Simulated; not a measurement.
# Timings for C2H5AlFGa: r²SCAN and PBE0

C2H5AlFGa has 10 atoms, and is taken here as neutral and with spin multiplicity 3, which need not be its ground state. A run at the PBE0/def2-TZVPD level (256 basis functions) needed 61 s, on 2 threads of an Arm Neoverse V2. Every run below took under five minutes.

Neighbour distances: Ga–C 2.05 Å, Al–F 1.69 Å, Al–C 1.92 to 1.95 Å, C–H 1.10 to 1.11 Å. Single point, computed with an electronic-structure code. Settings: def2-TZVPD (256 functions); unrestricted. PBE0 took 61 s on 2 threads of an Arm Neoverse V2. Result: energy −2345.87116 hartree.

Another geometry was used too. Neighbour distances: Ga–C 2.15 Å, Al–F 1.67 Å, Al–C 1.97 to 2.00 Å, C–H 1.09 to 1.11 Å. Single point, computed with an electronic-structure code. Settings: def2-SVP (117 functions); unrestricted; no search from other starts. r²SCAN-D4 took 8.1 s on 2 threads of an Arm Neoverse V2. Result: energy −2345.75117 hartree.

The PBE0/def2-TZVPD run was launched with `dft run input.yaml --threads 2 --pin off --max-ram 4350MiB --events-out events.jsonl --progress --plain --runs-dir runs`.

Each time is the wall time of a single run on a host shared with other jobs, which makes it rough. The program was a development build of December 2026, and later builds may differ in speed. Unless noted, its times include a search for a lower state from other starts. Results belong to these settings; their convergence is not shown here.
